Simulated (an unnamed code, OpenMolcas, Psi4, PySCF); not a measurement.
# C3H4O: results and run times by method

C3H4O (SMILES CC=C=O) has 8 atoms, and is taken here as neutral and with spin multiplicity 3, which need not be its ground state. A run at the CCSD(T)/cc-pVDZ level (76 basis functions) finished in 14 s in the unnamed code, on 1 thread of an AMD EPYC 9R45 (Zen 5).

Neighbour distances: C–O 1.16 Å, C–C 1.31 to 1.50 Å, C–H 1.08 to 1.09 Å. Single points, computed with the unnamed code. Settings: cc-pVDZ (76 functions); unrestricted. Hardware for each run: 1 thread of an AMD EPYC 9R45 (Zen 5).

| Method | Energy (hartree) | Correlation energy (hartree) | Wall time | Notes |
| --- | --- | --- | --- | --- |
| BLYP | −191.73575 | – | 2.3 s |  |
| revPBE | −191.75427 | – | 2.6 s |  |
| r²SCAN | −191.70138 | – | 4.5 s |  |
| HF | −190.67538 | – | 0.90 s |  |
| B3LYP | −191.80543 | – | 3.3 s |  |
| HSE06 | −191.57432 | – | 3.3 s |  |
| PBE0 | −191.58423 | – | 3.3 s |  |
| B2PLYP | −191.60387 | – | 3.9 s | 4 frozen orbitals |
| MP2 | −191.21440 | −0.53902 | 0.94 s | 4 frozen orbitals |
| RPA@PBE0 | −191.44995 | −0.79570 | 4.2 s | 4 frozen orbitals |
| CCSD(T) | −191.27298 | −0.59760 | 14 s | 4 frozen orbitals |

No ratio to BLYP is drawn for the higher levels, because of different settings or searches for a lower state. MP2 gives 90 % of the correlation energy of CCSD(T).

The geometry is the same as above. Single points, run with Psi4 1.11. Settings: cc-pVDZ (76 functions); unrestricted.

| Method | Energy (hartree) | Correlation energy (hartree) | Dipole (D) | Hardware | Notes |
| --- | --- | --- | --- | --- | --- |
| PBE | −191.57048 | – | 2.37 | 1 thread, Intel Xeon 6975P-C (Granite Rapids) | also forces |
| r²SCAN | −191.70138 | – | 2.65 | 1 thread, Intel Xeon 6975P-C (Granite Rapids) |  |
| HF | −190.67538 | – | 3.18 | 1 thread, Intel Xeon Platinum 8259CL (Cascade Lake) |  |
| HSE06 | −191.60094 | – | 2.69 | 1 thread, Intel Xeon Platinum 8581C (Emerald Rapids) | also forces |
| DSD-PBEP86 | −191.40028 | – | – | 1 thread, Intel Xeon Platinum 8581C (Emerald Rapids) | 4 frozen orbitals; density fitting for correlation |
| MP2 | −191.21440 | −0.53902 | – | 1 thread, Intel Xeon Platinum 8259CL (Cascade Lake) | 4 frozen orbitals |
| MP3 | −191.24295 | −0.56757 | – | 1 thread, Intel Xeon Platinum 8581C (Emerald Rapids) | 4 frozen orbitals |
| CCSD(T) | −191.27298 | −0.59760 | – | 1 thread, Intel Xeon Platinum 8259CL (Cascade Lake) | 4 frozen orbitals |

MP2 gives 90 % of the correlation energy of CCSD(T).

The geometry is the same as above. Single points, run with PySCF 2.14.0. Settings: cc-pVDZ (76 functions); unrestricted.

| Method | Energy (hartree) | Correlation energy (hartree) | Dipole (D) | Hardware | Notes |
| --- | --- | --- | --- | --- | --- |
| PBE | −191.57048 | – | 2.37 | 1 thread, Arm Neoverse V1 |  |
| TPSS | −191.83941 | – | 2.47 | 1 thread, Arm Neoverse V1 |  |
| B3LYP | −191.80543 | – | 2.61 | 1 thread, Arm Neoverse V2 |  |
| B2PLYP | −191.60387 | – | – | 1 thread, Arm Neoverse V2 | 4 frozen orbitals |
| CCSD(T) | −191.27298 | −0.59760 | – | 1 thread, Arm Neoverse V1 | 4 frozen orbitals |

The geometry is the same as above. Single points, computed with OpenMolcas 26.06. Settings: cc-pVDZ (76 functions). Each one ran with 1 thread of an Arm Neoverse V1.

| Method | Energy (hartree) | Dipole (D) | Notes |
| --- | --- | --- | --- |
| PBE | −191.57048 | 2.37 | unrestricted |
| r²SCAN | −191.70137 | 2.65 | unrestricted |
| HF | −190.67538 | 3.18 | unrestricted |
| B3LYP | −191.80543 | 2.61 | unrestricted |
| CCSD(T) | −191.27304 | – | 4 frozen orbitals; restricted open-shell |

The CCSD(T) (unnamed code) run was launched with `dft run job.yaml --threads 1 --pin off --max-ram 3480MiB --events-out events.jsonl --progress --plain --runs-dir runs`.

Times are wall-clock times, each measured once on a host shared with other jobs, which makes it rough. The unnamed code was a development build of December 2026, and later builds may differ in speed. Unless noted, its times include a search for a lower state from other starts. Results belong to these settings; their convergence is not shown here.
